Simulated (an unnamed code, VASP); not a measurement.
# The cost of calculations on AgBiI4

The system is a crystal of composition AgBiI4. A relaxation of cell and atoms at the r²SCAN+rVV10 level (12 atoms, 4×4×4 k mesh) needed 3.5 min in the unnamed code, on 4 threads of an Arm Neoverse V1.

Starting cell: 12 atoms, space group Imma, edges of 8.631 Å, angles of 121.1°, 119.7° and 89.4°, 37.68 Å³ per atom. Relaxation of cell and atoms, computed with the unnamed code. Settings: plane waves to 500 eV with PAW; a 4×4×4 k mesh; no spin polarisation. r²SCAN+rVV10 took 3.5 min on 4 threads of an Arm Neoverse V1. Result: relaxed volume 37.99 Å³/atom, gap 1.29 eV.

The cell is the same as at the start above. Single point with forces, stress and fields on a grid, computed with VASP 6.6.1. Settings: plane waves to 500 eV with PAW (Ag, Bi_d, I); a 4×4×4 k mesh; no spin polarisation; PBEsol. Result: gap 0.85 eV, pressure 0.0 GPa, largest force 0.011 eV/Å.

The r²SCAN+rVV10 run was launched with `dft run input.yaml --threads 4 --pin off --max-ram 4608MiB --backend cpu --events-out ev --progress --plain --runs-dir out`.

Times are wall-clock times, each measured once on a shared host, where other jobs can slow it. The times of the unnamed code are those of a development build of December 2026. Gaps are read on the k mesh, which can miss the band edges. Results belong to these settings; their convergence is not shown here.
